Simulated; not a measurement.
# The cost of calculations on BNH5OF

BNH5OF has 9 atoms, and is taken here as neutral and with spin multiplicity 1. A geometry optimisation at the PBE0/6-31G* level (70 basis functions) needed 30 s, on 1 thread of an Intel Xeon Platinum 8488C (Sapphire Rapids). Every run below took under a minute.

Neighbour distances at the start include: B–F 1.33 Å, B–N 1.40 Å, O–H 0.97 to 0.98 Å, N–H 1.01 Å. No bond of normal length joins BNH3F and H2O, which come within 1.86 Å. Geometry optimisation, run with an electronic-structure code. Settings: 6-31G* (70 functions). PBE0 took 30 s on 1 thread of an Intel Xeon Platinum 8488C (Sapphire Rapids). Result: energy −257.47557 hartree, dipole 3.79 D.

Neighbour distances at the start include: B–F 1.34 Å, B–N 1.40 Å, O–H 0.97 to 0.99 Å, N–H 1.01 Å. No bond of normal length joins BNH3F and H2O, which come within 1.87 Å. Geometry optimisation, run with an electronic-structure code. Settings: def2-SVP (81 functions). r²SCAN-D4 took 36 s on 2 threads of an Arm Neoverse V1. Result: energy −257.44488 hartree, dipole 3.81 D.

The PBE0/6-31G* run was launched with `dft run input.yaml --threads 1 --pin off --max-ram 2048MiB --backend cpu --events-out ev --progress --plain --runs-dir out`.

Each time is the wall time of a single run on a host shared with other jobs, which makes it rough. The program was a development build of December 2026, and later builds may differ in speed. Unless noted, its times include a search for a lower state from other starts. The results hold for the settings shown, and need not be converged.
